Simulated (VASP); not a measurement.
# Timings for Mo2In5Te: PBE and r²SCAN

The system is a crystal of composition Mo2In5Te. A run at the r²SCAN level (8 atoms, 10×10×2 k mesh) finished in 38 min in VASP, with 1 MPI rank on an AMD EPYC (Zen 5).

Cell: 8 atoms, space group P4mm, edges of 3.268, 3.268 and 18.194 Å, angles of 90°, 24.30 Å³ per atom. Single points with forces and stress, run with VASP 6.6.1. Settings: a 10×10×2 k mesh; no spin polarisation. Each run used 1 MPI rank on an AMD EPYC (Zen 5).

| Method | Basis | Gap (eV) | Pressure (GPa) | Largest force (eV/Å) | Wall time |
| --- | --- | --- | --- | --- | --- |
| PBE | PAW (In_d, Mo_sv, Te), 500 eV | none | 0.0 | 0.016 | 8.4 min |
| r²SCAN | PAW (In_d, Mo_sv, Te), 550 eV | none | −1.4 | 0.105 | 38 min |

No ratio is drawn from the two times, since the runs differ in settings. The time of r²SCAN includes a first step with PBE, which took 8.4 min.

Each step of the r²SCAN run was launched with `mpirun -np 1 vasp_std > vasp.out`.

Times are wall-clock times, each measured once on a host shared with other jobs, which makes it rough. The results hold for the settings shown, and need not be converged.
